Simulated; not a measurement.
# CClSi at 5 levels of theory: results, times and hardware

CClSi (SMILES [Si+]#CCl) has 3 atoms, and is taken here with a charge of +1 and with spin multiplicity 1. A run at the CCSD(T)/def2-TZVPP level (115 basis functions) finished in 42 s, on 2 threads of an Arm Neoverse V1. Every run below took under five minutes.

Neighbour distances: C–Cl 1.59 Å, Si–C 1.81 Å. The geometry need not be a minimum. Single points with forces, run with an electronic-structure code. Settings: def2-TZVPP (115 functions). Each run used 2 threads of an Arm Neoverse V1.
- PBE-D4: 9.0 s; energy −786.99113 hartree
- r²SCAN-D4: 28 s; energy −787.27737 hartree
- PBE0-D4: 6.5 s; energy −787.04137 hartree, HOMO–LUMO gap 1.64 eV
- ωB97M-V: 2.7 min; energy −787.31954 hartree
- CCSD(T) (11 frozen orbitals): 42 s; energy −786.34678 hartree, correlation energy −0.45775 hartree

At the same numerical settings on the same kind of machine, r²SCAN-D4 took about 3.1 times as long as PBE-D4, ωB97M-V about 18 times and CCSD(T) about 4.7 times.

The CCSD(T) run was launched with `dft run in.yaml --threads 2 --pin off --events-out ev --progress --plain --max-ram 3481MiB`.

Times are wall-clock times, each measured once on a shared host, where other jobs can slow it. The program was a development build of December 2026, and later builds may differ in speed. Unless noted, its times include a search for a lower state from other starts. The results hold for the settings shown, and need not be converged.
